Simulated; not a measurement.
# What HF and r²SCAN cost for AlGeSiNH

AlGeSiNH (SMILES [Al]1[N]2[GeH]=[Si]12) has 5 atoms, and is taken here as neutral and with spin multiplicity 2. A run at the r²SCAN-D4/def2-SVP level (87 basis functions) took 12 s, on 1 thread of an AMD EPYC 7R43 (Zen 3).

Neighbour distances include: Ge–Si 2.63 Å, Ge–N 1.93 Å, Al–Si 2.56 Å, Si–N 1.72 Å. Single points, run with an electronic-structure code. Settings: unrestricted. Each run used 1 thread of an AMD EPYC 7R43 (Zen 3).
- r²SCAN-D4 (def2-SVP, 87 functions; no search from other starts): 12 s; energy −2663.66865 hartree
- HF (STO-3G, 42 functions): 5.1 s; energy −2630.56900 hartree

No ratio is drawn from the two times, since the runs differ in settings.

The r²SCAN-D4/def2-SVP run was launched with `dft run input.yaml --threads 1 --pin off --max-ram 2610MiB --events-out events.jsonl --progress --plain --runs-dir runs`.

Each time is the wall time of a single run on a shared host, where other jobs can slow it. The times of the program are those of a development build of December 2026. Unless noted, its times include a search for a lower state from other starts. The results hold for the settings shown, and need not be converged.
